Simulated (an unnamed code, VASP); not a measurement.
# Timings for BaSi2: PBE, PBE0 and more

The system is a crystal of composition BaSi2. A run at the PBE0 level (3 atoms, 6×6×4 k mesh) took 34 min in VASP, with 1 MPI rank on an Intel Xeon Platinum 8375C (Ice Lake).

Starting cell: 3 atoms, space group P-3m1, edges of 4.047, 4.047 and 5.330 Å, angles of 90°, 90° and 120°, 25.20 Å³ per atom. Relaxations of cell and atoms, run with the unnamed code. Settings: no spin polarisation.
- PBE (plane waves to 420 eV with PAW (an earlier set); 9×9×6 mesh): relaxed volume 25.57 Å³/atom, no gap
- PBEsol (plane waves to 420 eV with PAW (an earlier set); 9×9×6 mesh): relaxed volume 24.45 Å³/atom, no gap
- r²SCAN (plane waves to 500 eV with PAW; 12×12×8 mesh; also fields on a grid): relaxed volume 25.51 Å³/atom, no gap

No ratio to PBE is drawn for r²SCAN, since the runs differ in hardware and settings.

Another cell: 3 atoms, space group P6/mmm, edges of 4.247, 4.247 and 5.160 Å, angles of 90°, 90° and 120°, 26.87 Å³ per atom. Single points with forces and stress, run with VASP 6.6.1. Settings: no spin polarisation. Each run used 1 MPI rank on an Intel Xeon Platinum 8375C (Ice Lake).
- PBE (plane waves to 500 eV with PAW (Ba_sv, Si); 6×6×6 mesh): 26 s; no gap, pressure −2.0 GPa
- PBE0 (plane waves to 400 eV with PAW (Ba_sv, Si); 6×6×4 mesh): 34 min; no gap, pressure −2.8 GPa

No cost ratio is given, since the runs differ in settings. The time of PBE0 includes a first step with PBE, which took 12 s.

Each step of the PBE0 run was launched with `mpirun -np 1 vasp_std > vasp.out`.

Times are wall-clock times, each measured once on a shared host, where other jobs can slow it. The results hold for the settings shown, and need not be converged.
